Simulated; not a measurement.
# HfSi48C47 at 2 levels of theory: results, times and hardware

The system is a supercell of composition HfSi48C47 with a charge of −1 per cell. A run at the HSE06 level (96 atoms, 1×1×1 shifted k mesh) finished in 13 min, on 7 threads of an Arm Neoverse V2.

Starting cell: 96 atoms, edges of 9.234, 10.663 and 10.076 Å, angles of 90°, 10.33 Å³ per atom. Relaxation of the atoms, computed with an electronic-structure code. Further output: populations. Settings: plane waves to 420 eV with PAW; a 1×1×1 shifted k mesh; spin-polarised; symmetry off. PBEsol took 6.4 min on 7 threads of an Arm Neoverse V2. Result: gap 0.20 eV, net moment 1.00 μB.

Cell: 96 atoms, edges of 9.234, 10.663 and 10.076 Å, angles of 90°, 10.33 Å³ per atom. Its atoms' positions may differ from those above. Single point with forces, populations and analysis of states, run with an electronic-structure code. Settings: plane waves to 420 eV with PAW; a 1×1×1 shifted k mesh; spin-polarised; symmetry off. HSE06 took 13 min on 7 threads of an Arm Neoverse V2. Result: largest force 0.483 eV/Å.

At one k point in this cell, the results of HSE06 may be off.

The HSE06 run was launched with `dft run in.yaml --threads 7 --pin off --max-ram 26600MiB --runs-dir r --events-out ev --progress --plain`.

Times are wall-clock times, each measured once on a shared host, where other jobs can slow it. The program was a development build of December 2026, and later builds may differ in speed. With spin, its times can include a search for a lower state. Gaps lie between the cell's highest filled and lowest empty level on the k mesh. The results hold for the settings shown, and need not be converged.
